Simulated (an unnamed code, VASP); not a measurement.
# Na3TlS3: results and run times by method

The system is a crystal of composition Na3TlS3. A relaxation of cell and atoms at the r²SCAN+rVV10 level (7 atoms, 6×6×4 k mesh) needed 78 s in the unnamed code, on 4 threads of an Arm Neoverse V2.

Starting cell: 7 atoms, space group Cm, edges of 5.918, 5.918 and 6.662 Å, angles of 96°, 96° and 44.8°, 23.32 Å³ per atom. Relaxation of cell and atoms, computed with the unnamed code. Settings: plane waves to 500 eV with PAW; a 6×6×4 k mesh; no spin polarisation. r²SCAN+rVV10 took 78 s on 4 threads of an Arm Neoverse V2. Result: relaxed volume 23.27 Å³/atom, gap 2.06 eV.

The cell is the same as at the start above. Single point with forces and stress, computed with VASP 6.6.1. Settings: plane waves to 500 eV with PAW (Na_pv, S, Tl_d); a 6×6×4 k mesh; no spin polarisation. PBEsol result: gap 1.74 eV, pressure 0.0 GPa, largest force 0.078 eV/Å.

The r²SCAN+rVV10 run was launched with `dft run input.yaml --threads 4 --pin off --max-ram 4608MiB --backend cpu --events-out ev --progress --plain --runs-dir out`.

Times are wall-clock times, each measured once on a shared host, where other jobs can slow it. The times of the unnamed code are those of a development build of December 2026. Gaps are read on the k mesh, which can miss the band edges. The results hold for the settings shown, and need not be converged.
